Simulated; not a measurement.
# What PBE and r²SCAN cost for Li2BF5

The system is a crystal of composition Li2BF5. A run at the r²SCAN level (16 atoms, 6×6×6 k mesh) took 99 s, on 1 thread of an Arm Neoverse N1. Every run below took under five minutes.

Cell: 16 atoms, space group I4_1/amd, edges of 7.102 Å, angles of 136.6°, 136.6° and 63.1°, 10.44 Å³ per atom. Single points with forces, stress, populations and field gradients, run with an electronic-structure code. Settings: a 6×6×6 k mesh; no spin polarisation. Each run used 1 thread of an Arm Neoverse N1.
- PBE (plane waves to 420 eV with PAW): 40 s; gap 7.61 eV, pressure −0.4 GPa, largest force 0.249 eV/Å
- r²SCAN (plane waves to 500 eV with PAW; also fields on a grid): 99 s; gap 8.34 eV, pressure −4.3 GPa, largest force 0.592 eV/Å

No cost ratio is given, since the runs differ in settings.

The r²SCAN run was launched with `dft run input.yaml --threads 1 --pin off --max-ram 2560MiB --backend cpu --events-out ev --progress --plain --runs-dir out`.

Each time is the wall time of a single run on a host shared with other jobs, which makes it rough. The times of the program are those of a development build of December 2026. Gaps are read on the k mesh, which can miss the band edges. The results hold for the settings shown, and need not be converged.
